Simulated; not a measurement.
C2H2AlGa at 2 levels of theory: results, times and hardware

C2H2AlGa (SMILES [AlH2][C]#[C][Ga]) has 6 atoms, and is taken here as neutral and with spin multiplicity 3, which need not be its ground state. A run at the PBE0/def2-TZVPD level (189 basis functions) finished in 36 s, on 2 threads of an Arm Neoverse V1. Every run below took under a minute.

Neighbour distances: Ga–C 2.02 Å, Al–C 1.91 Å, C–C 1.24 Å, Al–H 1.58 Å. Single point, computed with an electronic-structure code. Settings: def2-TZVPD (189 functions); unrestricted. PBE0 took 36 s on 2 threads of an Arm Neoverse V1. Result: energy −2244.09762 hartree.

Another geometry was used too. Neighbour distances: Ga–C 2.12 Å, Al–C 1.93 Å, C–C 1.24 Å, Al–H 1.56 Å. Single point, computed with an electronic-structure code. Settings: def2-SVP (88 functions); unrestricted; no search from other starts. r²SCAN-D4 took 4.5 s on 2 threads of an Arm Neoverse V1. Result: energy −2244.05816 hartree.

The PBE0/def2-TZVPD run was launched with:
    dft run input.yaml --threads 2 --pin off --max-ram 4350MiB --events-out events.jsonl --progress --plain --runs-dir runs

Times are wall-clock times, each measured once on a shared host, where other jobs can slow it. The times of the program are those of a development build of December 2026. Unless noted, its times include a search for a lower state from other starts. Results belong to these settings; their convergence is not shown here.
